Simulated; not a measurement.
# How long does r²SCAN take for Si3H4?

Si3H4 has 7 atoms, and is taken here with a charge of +1 and with spin multiplicity 2. A run at the r²SCAN-D4/def2-SVP level (74 basis functions) finished in 4.2 s, on 1 thread of an Intel Xeon Platinum 8375C (Ice Lake).

Neighbour distances: Si–Si 2.25 Å, Si–H 1.47 to 1.60 Å. No bond of normal length joins Si2H2 and SiH2, which come within 2.16 Å. Single points, run with an electronic-structure code. Settings: unrestricted. Each one ran with 1 thread of an Intel Xeon Platinum 8375C (Ice Lake).
- r²SCAN-D4 (def2-SVP, 74 functions; no search from other starts): 4.2 s; energy −870.06174 hartree
- HF (STO-3G, 31 functions): 0.95 s; energy −858.77871 hartree

No ratio is drawn from the two times, since the runs differ in settings.

The r²SCAN-D4/def2-SVP run was launched with `dft run input.yaml --threads 1 --pin off --max-ram 2610MiB --events-out events.jsonl --progress --plain --runs-dir runs`.

Times are wall-clock times, each measured once on a shared host, where other jobs can slow it. The times of the program are those of a development build of December 2026. Unless noted, its times include a search for a lower state from other starts. The results hold for the settings shown, and need not be converged.
